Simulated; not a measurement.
# Be2F2: results and run times by method

Be2F2 has 4 atoms, and is taken here with a charge of +1 and with spin multiplicity 4, which need not be its ground state. A run at the CCSD(T)/def2-TZVPP level (100 basis functions) needed 10 s, on 4 threads of an Arm Neoverse V2, building on an earlier run. Every run below took under a minute.

Neighbour distances: Be–F 1.54 Å. No bond of normal length joins BeF and BeF, which come within 1.98 Å. Single points, computed with an electronic-structure code. Settings: unrestricted; no search from other starts. Each run used 4 threads of an Arm Neoverse V2.

| Method | Basis | Energy (hartree) | Correlation energy (hartree) | Wall time | Notes |
| --- | --- | --- | --- | --- | --- |
| BLYP-D4 | def2-TZVP (100 functions) | −228.83371 | – | 0.70 s | started from an earlier run |
| PBE-D4 | def2-TZVP (100 functions) | −228.59110 | – | 0.60 s | started from an earlier run |
| r²SCAN-D4 | def2-TZVP (100 functions) | −228.74198 | – | 1.4 s | started from an earlier run |
| HF | STO-3G (20 functions) | −224.65418 | – | 0.10 s |  |
| HSE06-D4 | def2-TZVP (100 functions) | −228.57790 | – | 0.75 s | started from an earlier run |
| r²SCAN0-D4 | def2-TZVP (100 functions) | −228.70397 | – | 1.5 s | started from an earlier run |
| ωB97M-V | def2-TZVP (100 functions) | −228.75955 | – | 5.5 s | started from an earlier run |
| MP2 | def2-TZVP (100 functions) | −228.41491 | −0.55610 | 0.35 s | 2 frozen orbitals; started from an earlier run |
| RPA@PBE | def2-TZVP (100 functions) | −228.78918 | −0.97459 | 0.80 s | 2 frozen orbitals; started from an earlier run |
| CCSD(T) | def2-TZVPP (100 functions) | −228.46133 | −0.60251 | 10 s | 2 frozen orbitals; started from an earlier run |

No ratio to PBE-D4/def2-TZVP is drawn for the higher levels, because of different settings or a start from an earlier run. The T1 diagnostic reaches 0.055, so coupled cluster is less dependable here than usual.

The CCSD(T)/def2-TZVPP run was launched with `dft run in.yaml --threads 4 --pin off --events-out ev --progress --plain --max-ram 3916MiB`.

Each time is the wall time of a single run on a host shared with other jobs, which makes it rough. The times of the program are those of a development build of December 2026. Results belong to these settings; their convergence is not shown here.
